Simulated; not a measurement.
# The cost of calculations on C15H17B3

C15H17B3 has 35 atoms, and is taken here with a charge of −1 and with spin multiplicity 2. A run at the PBE0-D4/def2-TZVP level (660 basis functions) needed 33 s, on one NVIDIA H100 GPU and 2 threads of an AMD EPYC 7R13 (Zen 3). Every run below took under a minute.

Neighbour distances: C–C 1.38 to 1.47 Å, B–C 1.56 to 1.63 Å, C–H 1.10 to 1.12 Å. Single points, computed with an electronic-structure code. Settings: def2-TZVP (660 functions); unrestricted; no search from other starts; density fitting. Each run used one NVIDIA H100 GPU and 2 threads of an AMD EPYC 7R13 (Zen 3).

| Method | Energy (hartree) | Wall time | Notes |
| --- | --- | --- | --- |
| LDA | −650.35990 | 24 s | started from an earlier run |
| PBE-D4 | −655.72949 | 25 s | started from an earlier run |
| PBE0-D4 | −655.79674 | 33 s |  |

No ratio to PBE-D4 is drawn for PBE0-D4, since the runs differ in settings. ⟨S²⟩ of the unrestricted determinant reaches 0.98, against 0.75 for a pure spin state.

The PBE0-D4 run was launched with `dft run in.yaml --threads 2 --pin off --events-out ev --progress --plain --max-ram 32768MiB --backend cuda --devices 0, --max-vram 18GiB`.

Each time is the wall time of a single run on a host shared with other jobs, which makes it rough. Other jobs may have used the GPU too. The program was a development build of December 2026, and later builds may differ in speed. The results hold for the settings shown, and need not be converged.
